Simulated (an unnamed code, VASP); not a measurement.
# HfSi15C16: results and run times by method

The system is a supercell of composition HfSi15C16. A run at the HSE06 level (32 atoms, 1×1×1 shifted k mesh) finished in 5.6 s in the unnamed code, on one NVIDIA H100 GPU and 4 threads of an AMD EPYC 7R13 (Zen 3).

Cell: 32 atoms, edges of 6.156, 6.156 and 10.076 Å, angles of 90°, 90° and 120°, 10.33 Å³ per atom. Single points with forces, populations and analysis of states, computed with the unnamed code. Settings: a 1×1×1 shifted k mesh; no spin polarisation; symmetry off.

| Method | Basis | Gap (eV) | Largest force (eV/Å) | Wall time | Hardware |
| --- | --- | --- | --- | --- | --- |
| r²SCAN | PAW, 500 eV | 3.51 | 0.157 | 7.7 s | 4 threads, AMD EPYC 7R13 (Zen 3) |
| HSE06 | PAW, 420 eV | – | 0.165 | 5.6 s | 1 × NVIDIA H100 + 4 threads, AMD EPYC 7R13 (Zen 3) |

No cost ratio is given, since the runs differ in hardware and settings. At one k point in this cell, the results of HSE06 may be off.

Another structure of this composition, at the start: 32 atoms, edges of 7.586 Å, angles of 109.5°, 10.50 Å³ per atom. Relaxation of the atoms, run with VASP 6.6.1. Settings: plane waves to 520 eV with PAW (C, Hf_pv, Si); a 2×2×2 shifted k mesh; no spin polarisation. PBE result: gap 2.37 eV.

A busy host probably lengthened the run of PBE.

The HSE06 run was launched with `dft run in.yaml --threads 4 --pin off --max-ram 42750MiB --runs-dir r --events-out ev --progress --plain --backend cuda --devices 0, --max-vram 37GiB`.

Times are wall-clock times, each measured once on a shared host, where other jobs can slow it. Other jobs may have used the GPU too. The unnamed code was a development build of December 2026, and later builds may differ in speed. Gaps lie between the cell's highest filled and lowest empty level on the k mesh. The 1×1×1 mesh is coarse, and a denser one would cost more. Results belong to these settings; their convergence is not shown here.
